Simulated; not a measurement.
# What r²SCAN and CCSD(T) cost for SnS2

SnS2 (SMILES S=[S]=[Sn]) has 3 atoms, and is taken here as neutral and with spin multiplicity 3, which need not be its ground state. A run at the CCSD(T)/def2-TZVPP level (134 basis functions) needed 32 s, on 2 threads of an Arm Neoverse V2.

Neighbour distances: Sn–S 2.44 Å, S–S 2.00 Å. Single points, computed with an electronic-structure code. Settings: unrestricted. Each one ran with 2 threads of an Arm Neoverse V2.
- r²SCAN-D4 (def2-SVP, 62 functions; no search from other starts; core potential): 1.6 s; energy −1010.44857 hartree
- HF (STO-3G, 45 functions): 1.9 s; energy −6749.61003 hartree

No ratio is drawn from the two times, since the runs differ in settings.

Another geometry was used too. Neighbour distances: Sn–S 2.46 Å, S–S 1.99 Å. Single point, computed with an electronic-structure code. Settings: def2-TZVPP (134 functions); unrestricted; core potential. CCSD(T) (14 frozen orbitals) took 32 s on 2 threads of an Arm Neoverse V2. Result: energy −1009.10627 hartree, correlation energy −0.65302 hartree.

The CCSD(T)/def2-TZVPP run was launched with `dft run input.yaml --threads 2 --pin off --max-ram 4350MiB --events-out events.jsonl --progress --plain --runs-dir runs`.

Times are wall-clock times, each measured once on a shared host, where other jobs can slow it. The times of the program are those of a development build of December 2026. Unless noted, its times include a search for a lower state from other starts. The results hold for the settings shown, and need not be converged.
